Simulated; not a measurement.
# The cost of calculations on WGe

WGe has 2 atoms, and is taken here with a charge of +1 and with spin multiplicity 4, which need not be its ground state. A run at the CCSDT(Q)/def2-TZVPP level (104 basis functions) needed 3.7 min, on one NVIDIA H100 GPU and 2 threads of an AMD EPYC 7R13 (Zen 3). Every run below took under five minutes.

Neighbour distances: W–Ge 2.46 Å. Single points, run with an electronic-structure code. Settings: core potential.

| Method | Basis | Energy (hartree) | Correlation energy (hartree) | Wall time | Hardware | Notes |
| --- | --- | --- | --- | --- | --- | --- |
| PBE | def2-TZVPP (104 functions) | −2143.40012 | – | 16 s | 1 × NVIDIA H100 + 2 threads, AMD EPYC 7R13 (Zen 3) | unrestricted |
| r²SCAN | def2-TZVPP (104 functions) | −2143.69855 | – | 41 s | 1 × NVIDIA H100 + 2 threads, AMD EPYC 7R13 (Zen 3) | unrestricted; also forces |
| HF | def2-TZVPP (104 functions) | −2141.44636 | – | 57 s | 1 thread, AMD EPYC 7R13 (Zen 3) | unrestricted |
| B3LYP | def2-TZVPP (104 functions) | −2143.74105 | – | 38 s | 1 × NVIDIA H100 + 2 threads, AMD EPYC 7R13 (Zen 3) | unrestricted |
| CAM-B3LYP | def2-TZVPP (104 functions) | −2143.72561 | – | 19 s | 1 × NVIDIA H100 + 2 threads, AMD EPYC 7R13 (Zen 3) | unrestricted |
| ωB97M-V | def2-TZVPP (104 functions) | −2143.45740 | – | 33 s | 1 × NVIDIA H100 + 2 threads, AMD EPYC 7R13 (Zen 3) | unrestricted; also forces |
| B2PLYP | def2-TZVPP (104 functions) | −2143.06155 | – | 34 s | 1 × NVIDIA H100 + 2 threads, AMD EPYC 7R13 (Zen 3) | 18 frozen orbitals; unrestricted |
| RPA@PBE | def2-TZVPP (104 functions) | −2141.75191 | −0.37891 | 17 s | 1 × NVIDIA H100 + 2 threads, AMD EPYC 7R13 (Zen 3) | 18 frozen orbitals; unrestricted |
| CCSD(T) | def2-TZVPP (104 functions) | −2141.64066 | −0.24337 | 48 s | 1 × NVIDIA H100 + 2 threads, AMD EPYC 7R13 (Zen 3) | 18 frozen orbitals; restricted open-shell |
| CCSD(T) | def2-QZVPP (170 functions) | −2141.69303 | −0.25305 | 78 s | 1 × NVIDIA H100 + 2 threads, AMD EPYC 7R13 (Zen 3) | 18 frozen orbitals; restricted open-shell |
| CCSDT(Q) | def2-TZVPP (104 functions) | −2141.64507 | −0.24778 | 3.7 min | 1 × NVIDIA H100 + 2 threads, AMD EPYC 7R13 (Zen 3) | 18 frozen orbitals; restricted open-shell |

No ratio to PBE/def2-TZVPP is drawn for the higher levels, because of different settings or searches for a lower state. ⟨S²⟩ of the unrestricted determinant reaches 5.57, against 3.75 for a pure spin state. CCSDT(Q)/def2-TZVPP lies 4.41 millihartree below CCSD(T)/def2-TZVPP. The T1 diagnostic reaches 0.081, so coupled cluster is less dependable here than usual.

Another geometry was used too. Neighbour distances: W–Ge 2.33 Å. Single points, computed with an electronic-structure code. Settings: def2-SVP (64 functions); core potential. Hardware for each run: 1 thread of an Arm Neoverse V1.

| Method | Energy (hartree) | Correlation energy (hartree) | Wall time | Notes |
| --- | --- | --- | --- | --- |
| PBE | −2143.12441 | – | 28 s | unrestricted |
| MP2 | −2158.42552 | −0.17060 | 14 s | 18 frozen orbitals; restricted open-shell; scalar-relativistic |

No ratio is drawn from the two times, since the runs differ in settings. ⟨S²⟩ of the unrestricted determinant reaches 4.21, against 3.75 for a pure spin state.

The CCSDT(Q)/def2-TZVPP run was launched with `dft run in.yaml --threads 2 --pin off --events-out ev --progress --plain --max-ram 24576MiB --backend cuda --devices 0, --max-vram 18GiB`.

Each time is the wall time of a single run on a host shared with other jobs, which makes it rough. Other jobs may have used the GPU too. The times of the program are those of a development build of December 2026. Unless noted, its times include a search for a lower state from other starts. Results belong to these settings; their convergence is not shown here.
